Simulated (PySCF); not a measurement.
# Timings for C8H16O: KT3 and X3LYP

C8H16O (SMILES CCC1CCCCOC1) has 25 atoms, and is taken here as neutral and with spin multiplicity 1. An NMR calculation at the X3LYP/6-31G* level (158 basis functions) took 21 s in PySCF, on 1 thread of an Arm Neoverse V2.

Neighbour distances: C–O 1.41 to 1.42 Å, C–C 1.53 to 1.54 Å, C–H 1.09 to 1.10 Å. NMR calculation, run with PySCF 2.14.0 (with in-house routines). Settings: 6-31G* (158 functions); density fitting. X3LYP took 21 s on 1 thread of an Arm Neoverse V2. Result: mean C shielding 149.4 ppm, mean H shielding 30.32 ppm, HOMO–LUMO gap 9.03 eV.

Another geometry was used too. Neighbour distances: C–O 1.41 Å, C–C 1.52 to 1.54 Å, C–H 1.09 to 1.10 Å. NMR calculation, run with PySCF 2.14.0 (with in-house routines). Settings: 6-31G* (158 functions); density fitting. KT3 took 35 s on 1 thread of an Arm Neoverse V2. Result: mean C shielding 152.0 ppm, mean H shielding 30.43 ppm, HOMO–LUMO gap 7.07 eV.

Times are wall-clock times, each measured once on a shared host, where other jobs can slow it. Results belong to these settings; their convergence is not shown here.
